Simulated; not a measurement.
The cost of calculations on C3H8AlN

C3H8AlN (SMILES [NH2][AlH][CH]1CC1) has 13 atoms, and is taken here as neutral and with spin multiplicity 1. A run at the CCSD(T)/def2-TZVPP level (278 basis functions) finished in 2.4 min, on 4 threads of an Arm Neoverse V2.

Neighbour distances include: Al–N 1.77 Å, Al–C 1.93 Å, C–C 1.48 to 1.52 Å, Al–H 1.59 Å. Single points, run with an electronic-structure code. Each run used 4 threads of an Arm Neoverse V2.

Method     Basis                       Energy (hartree)  Correlation energy (hartree)  HOMO–LUMO gap (eV)  Dipole (D)  Wall time  Notes
PBE-D4     def2-TZVPP (278 functions)  −416.03028        –                             5.00                1.06        2.5 s      also forces
r²SCAN-D4  def2-TZVPP (278 functions)  −416.26482        –                             5.62                1.05        4.2 s      also forces
PBE0-D4    def2-TZVPP (278 functions)  −416.07697        –                             7.12                –           2.8 s
ωB97M-V    def2-TZVPP (278 functions)  −416.29139        –                             11.04               0.97        10 s       also forces
ωB97X-V    def2-TZVPP (278 functions)  −416.30618        –                             11.46               –           7.0 s
B2PLYP     def2-TZVPP (278 functions)  −416.12101        –                             –                   –           4.9 s      9 frozen orbitals
MP2        def2-QZVPP (538 functions)  −415.57955        −0.85662                      –                   –           21 s       9 frozen orbitals
CCSD(T)    def2-TZVPP (278 functions)  −415.58810        −0.88075                      –                   –           2.4 min    9 frozen orbitals

At the same numerical settings on the same kind of machine, r²SCAN-D4/def2-TZVPP took about 1.7 times as long as PBE-D4/def2-TZVPP, and ωB97M-V/def2-TZVPP about 4.1 times. No ratio to PBE-D4/def2-TZVPP is drawn for the other higher levels, since the runs differ in settings.

The CCSD(T)/def2-TZVPP run was launched with:
    dft run in.yaml --threads 4 --pin off --events-out ev --progress --plain --max-ram 10444MiB

Times are wall-clock times, each measured once on a shared host, where other jobs can slow it. The program was a development build of December 2026, and later builds may differ in speed. Unless noted, its times include a search for a lower state from other starts. Results belong to these settings; their convergence is not shown here.
